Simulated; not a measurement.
# CH7GaN2: results and run times by method

CH7GaN2 has 11 atoms, and is taken here as neutral and with spin multiplicity 1. A run at the CCSD(T)/def2-TZVPP level (239 basis functions) finished in 2.1 min, on 4 threads of an Arm Neoverse V2. Every run below took under five minutes.

Neighbour distances: Ga–N 1.82 Å, Ga–C 1.96 Å, N–H 1.00 to 1.01 Å, C–H 1.09 Å. The geometry need not be a minimum. Single points, computed with an electronic-structure code. Hardware for each run: 4 threads of an Arm Neoverse V2.

| Method | Basis | Energy (hartree) | Correlation energy (hartree) | HOMO–LUMO gap (eV) | Wall time | Notes |
| --- | --- | --- | --- | --- | --- | --- |
| BLYP-D4 | def2-TZVPP (239 functions) | −2076.81228 | – | – | 1.6 s |  |
| PBE-D4 | def2-TZVPP (239 functions) | −2076.31194 | – | – | 1.6 s |  |
| B97M-V | def2-TZVPP (239 functions) | −2076.40215 | – | – | 7.5 s |  |
| r²SCAN-D4 | def2-TZVPP (239 functions) | −2076.69753 | – | – | 3.1 s |  |
| HF | STO-3G (40 functions) | −2049.89540 | – | – | 0.15 s |  |
| B3LYP-D4 | def2-TZVPP (239 functions) | −2076.86324 | – | – | 2.0 s |  |
| PBE0-D4 | def2-TZVPP (239 functions) | −2076.36642 | – | 7.02 | 2.3 s |  |
| ωB97M-V | def2-TZVPP (239 functions) | −2076.61636 | – | – | 7.0 s |  |
| B2PLYP | def2-TZVPP (239 functions) | −2076.30396 | – | – | 4.0 s | 12 frozen orbitals |
| MP2 | def2-QZVPP (470 functions) | −2075.39211 | −1.13791 | – | 18 s | 12 frozen orbitals |
| RPA@PBE | def2-TZVPP (239 functions) | −2075.49417 | −1.34625 | – | 4.7 s | 12 frozen orbitals |
| CCSD(T) | def2-TZVPP (239 functions) | −2075.10928 | −0.90355 | – | 2.1 min | 12 frozen orbitals |

At the same numerical settings on the same kind of machine, B2PLYP/def2-TZVPP took about 2.5 times as long as PBE-D4/def2-TZVPP, RPA@PBE/def2-TZVPP about 2.9 times and CCSD(T)/def2-TZVPP about 80 times. No ratio to PBE-D4/def2-TZVPP is drawn for MP2/def2-QZVPP, since the runs differ in settings.

The CCSD(T)/def2-TZVPP run was launched with `dft run in.yaml --threads 4 --pin off --events-out ev --progress --plain --max-ram 9574MiB`.

Times are wall-clock times, each measured once on a host shared with other jobs, which makes it rough. The program was a development build of December 2026, and later builds may differ in speed. Unless noted, its times include a search for a lower state from other starts. The results hold for the settings shown, and need not be converged.
